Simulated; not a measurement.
# CH3LiSi3 at 2 levels of theory: results, times and hardware

CH3LiSi3 has 8 atoms, and is taken here as neutral and with spin multiplicity 1. A run at the CCSD(T)/def2-SVP level (92 basis functions) needed 4.8 s, on 1 thread of an Arm Neoverse V2. Every run below took under ten seconds.

Neighbour distances include: Si–Si 2.34 to 2.65 Å, Si–C 1.80 to 1.97 Å, Li–Si 2.44 to 2.87 Å, Si–H 1.50 Å. Single points, computed with an electronic-structure code. Each one ran with 1 thread of an Arm Neoverse V2.
- MP2 (def2-TZVPP, 218 functions; 16 frozen orbitals): 7.5 s; energy −914.35989 hartree, correlation energy −0.56495 hartree
- CCSD(T) (def2-SVP, 92 functions; 16 frozen orbitals): 4.8 s; energy −913.93794 hartree, correlation energy −0.49462 hartree

No ratio is drawn from the two times, since the runs differ in settings.

The CCSD(T)/def2-SVP run was launched with `dft run input.yaml --threads 1 --pin off --max-ram 2610MiB --events-out events.jsonl --progress --plain --runs-dir runs`.

Each time is the wall time of a single run on a host shared with other jobs, which makes it rough. The times of the program are those of a development build of December 2026. Unless noted, its times include a search for a lower state from other starts. Results belong to these settings; their convergence is not shown here.
